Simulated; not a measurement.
# What HF and r²SCAN cost for CO3Sn

CO3Sn has 5 atoms, and is taken here as neutral and with spin multiplicity 1. A run at the r²SCAN-D4/def2-SVP level (82 basis functions) needed 2.6 s, on 1 thread of an Arm Neoverse V1.

Neighbour distances: Sn–O 1.81 Å, C–O 1.14 to 1.15 Å. No bond of normal length joins CO2 and SnO, which come within 2.86 Å. Single points, computed with an electronic-structure code. Each one ran with 1 thread of an Arm Neoverse V1.

| Method | Basis | Energy (hartree) | HOMO–LUMO gap (eV) | Wall time | Notes |
| --- | --- | --- | --- | --- | --- |
| r²SCAN-D4 | def2-SVP (82 functions) | −477.84034 | 3.79 | 2.6 s | no search from other starts; core potential |
| HF | STO-3G (47 functions) | −6222.10638 | – | 0.83 s |  |

No cost ratio is given, since the runs differ in settings.

The r²SCAN-D4/def2-SVP run was launched with `dft run input.yaml --threads 1 --pin off --max-ram 2610MiB --events-out events.jsonl --progress --plain --runs-dir runs`.

Times are wall-clock times, each measured once on a host shared with other jobs, which makes it rough. The times of the program are those of a development build of December 2026. Unless noted, its times include a search for a lower state from other starts. The results hold for the settings shown, and need not be converged.
